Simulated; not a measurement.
How long does HSE06 take for AlSi52?

The system is a supercell of composition AlSi52. A run at the HSE06 level (53 atoms, 1×1×1 shifted k mesh) finished in 25 s, on one NVIDIA H100 GPU and 4 threads of an AMD EPYC 7R13 (Zen 3), building on an earlier run. Every run below took under a minute.

Cell: 53 atoms, edges of 11.603 Å, angles of 60°, 20.84 Å³ per atom. Single points with forces, computed with an electronic-structure code. Settings: spin-polarised; total moment held. Each one ran with one NVIDIA H100 GPU and 4 threads of an AMD EPYC 7R13 (Zen 3).

Method  Basis                         k mesh         Gap (eV)  Largest force (eV/Å)  Net moment (μB)  Wall time  Notes
r²SCAN  PAW (an earlier set), 500 eV  2×2×2 shifted  none      0.170                 1.00             4.0 s
HSE06   PAW (an earlier set), 420 eV  1×1×1 shifted  –         0.522                 –                25 s       started from an earlier run; also populations, field gradients and analysis of states

No cost ratio is given, since the runs differ in settings. At one k point in this cell, the results of HSE06 may be off.

Each time is the wall time of a single run on a shared host, where other jobs can slow it. Other jobs may have used the GPU too. The program was a development build of December 2026, and later builds may differ in speed. With spin, its times can include a search for a lower state. Results belong to these settings; their convergence is not shown here.
